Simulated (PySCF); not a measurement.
CBrF3 at 3 levels of theory: results, times and hardware

CBrF3 has 5 atoms, and is taken here with a charge of +1 and with spin multiplicity 2. A run at the PBE0-D3(BJ)/def2-TZVP level (172 basis functions) finished in 9.5 s in PySCF, on 1 thread of an Arm Neoverse V1. Every run below took under a minute.

Neighbour distances: C–Br 1.93 Å, C–F 1.32 Å. Single points, run with PySCF 2.14.0 (with in-house routines). Settings: unrestricted; density fitting.

Method         Basis                         Energy (hartree)  Wall time  Hardware
r²SCAN-D3(BJ)  def2-TZVP (172 functions)     −2911.35559       32 s       1 thread, Arm Neoverse V1
PBE0-D3(BJ)    def2-TZVP (172 functions)     −2910.88664       9.5 s      1 thread, Arm Neoverse V1
ωB97X-D3(BJ)   ma-def2-TZVP (192 functions)  −2911.44333       9.3 s      1 thread, Intel Xeon 6975P-C (Granite Rapids)

No ratio to r²SCAN-D3(BJ)/def2-TZVP is drawn for PBE0-D3(BJ)/def2-TZVP or ωB97X-D3(BJ)/ma-def2-TZVP, since the runs differ in hardware or settings.

Each time is the wall time of a single run on a shared host, where other jobs can slow it. Results belong to these settings; their convergence is not shown here.
